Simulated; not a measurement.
# What PBE and RPA@PBE cost for ScH6O3Br3

ScH6O3Br3 has 13 atoms, and is taken here as neutral and with spin multiplicity 1. A run at the RPA@PBE/def2-TZVP level (318 basis functions) took 25 s, on 4 threads of an Arm Neoverse V1, building on an earlier run. Every run below took under a minute.

Neighbour distances: Sc–Br 2.52 to 2.60 Å, Sc–O 2.19 to 2.23 Å, O–H 0.97 Å. Single points, run with an electronic-structure code. Each one ran with 4 threads of an Arm Neoverse V1.

| Method | Basis | Energy (hartree) | Correlation energy (hartree) | HOMO–LUMO gap (eV) | Dipole (D) | Wall time | Notes |
| --- | --- | --- | --- | --- | --- | --- | --- |
| BLYP-D4 | def2-TZVP (318 functions) | −8712.97391 | – | 3.56 | – | 9.5 s | no search from other starts; started from an earlier run |
| PBE-D4 | def2-TZVP (318 functions) | −8711.29054 | – | 3.65 | 3.19 | 9.5 s | no search from other starts; started from an earlier run; also forces |
| r²SCAN-D4 | def2-TZVP (318 functions) | −8712.73172 | – | 4.06 | – | 17 s | no search from other starts; started from an earlier run |
| B3LYP | def2-SVPD (274 functions) | −8711.73621 | – | – | 3.28 | 21 s | also forces |
| PBE0-D4 | def2-TZVP (318 functions) | −8711.59441 | – | 5.89 | – | 21 s | no search from other starts; started from an earlier run |
| r²SCANh-D4 | def2-TZVP (318 functions) | −8712.71018 | – | 4.90 | – | 28 s | no search from other starts; started from an earlier run |
| PBE-QIDH | def2-TZVP (318 functions) | −8710.52045 | – | – | – | 32 s | 35 frozen orbitals; no search from other starts; started from an earlier run |
| MP2 | def2-TZVP (318 functions) | −8707.44052 | −1.87538 | – | – | 22 s | 35 frozen orbitals; no search from other starts; started from an earlier run |
| RPA@PBE | def2-TZVP (318 functions) | −8708.26599 | −2.83024 | – | – | 25 s | 35 frozen orbitals; no search from other starts; started from an earlier run |

No ratio to PBE-D4/def2-TZVP is drawn for the higher levels, since the runs differ in settings.

The RPA@PBE/def2-TZVP run was launched with `dft run in.yaml --threads 4 --pin off --events-out ev --progress --plain --max-ram 4787MiB`.

Times are wall-clock times, each measured once on a host shared with other jobs, which makes it rough. The program was a development build of December 2026, and later builds may differ in speed. Unless noted, its times include a search for a lower state from other starts. The results hold for the settings shown, and need not be converged.
